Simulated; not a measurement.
# How long does CCSD(T) take for NbS2?

NbS2 has 3 atoms, and is taken here with a charge of −1 and with spin multiplicity 3, which need not be its ground state. A run at the CCSD(T)/def2-TZVPPD level (158 basis functions) needed 33 s, on 4 threads of an Arm Neoverse N1, building on an earlier run. Every run below took under a minute.

Neighbour distances: Nb–S 2.22 Å. Single points, run with an electronic-structure code. Settings: unrestricted; no search from other starts; core potential; started from an earlier run. Each one ran with 4 threads of an Arm Neoverse N1.

| Method | Basis | Energy (hartree) | Correlation energy (hartree) | Wall time | Notes |
| --- | --- | --- | --- | --- | --- |
| PBE-D4 | def2-TZVPD (132 functions) | −853.20661 | – | 7.0 s |  |
| revPBE-D4 | def2-TZVPD (132 functions) | −853.43455 | – | 6.5 s |  |
| r²SCAN-D4 | def2-TZVPD (132 functions) | −853.49667 | – | 16 s |  |
| HF | def2-TZVPD (132 functions) | −851.58092 | – | 4.0 s |  |
| LC-ωPBE | def2-TZVPD (132 functions) | −853.26507 | – | 9.0 s |  |
| PBE0-D4 | def2-TZVPD (132 functions) | −853.22505 | – | 9.0 s |  |
| ωB97M-V | def2-TZVPD (132 functions) | −853.37024 | – | 38 s |  |
| MP2 | def2-TZVPD (132 functions) | −852.27482 | −0.69389 | 2.5 s | 10 frozen orbitals |
| RPA@PBE | def2-TZVPD (132 functions) | −852.59783 | −1.07793 | 4.8 s | 10 frozen orbitals |
| CCSD(T) | def2-TZVPPD (158 functions) | −852.40134 | −0.81699 | 33 s | 10 frozen orbitals |

No ratio to PBE-D4/def2-TZVPD is drawn for the higher levels, because of different settings or a start from an earlier run. The highest filled level lies above zero in at least one run, where the extra charge is then held only by the finite basis.

The CCSD(T)/def2-TZVPPD run was launched with `dft run in.yaml --threads 4 --pin off --events-out ev --progress --plain --max-ram 3916MiB`.

Times are wall-clock times, each measured once on a shared host, where other jobs can slow it. The times of the program are those of a development build of December 2026. The results hold for the settings shown, and need not be converged.
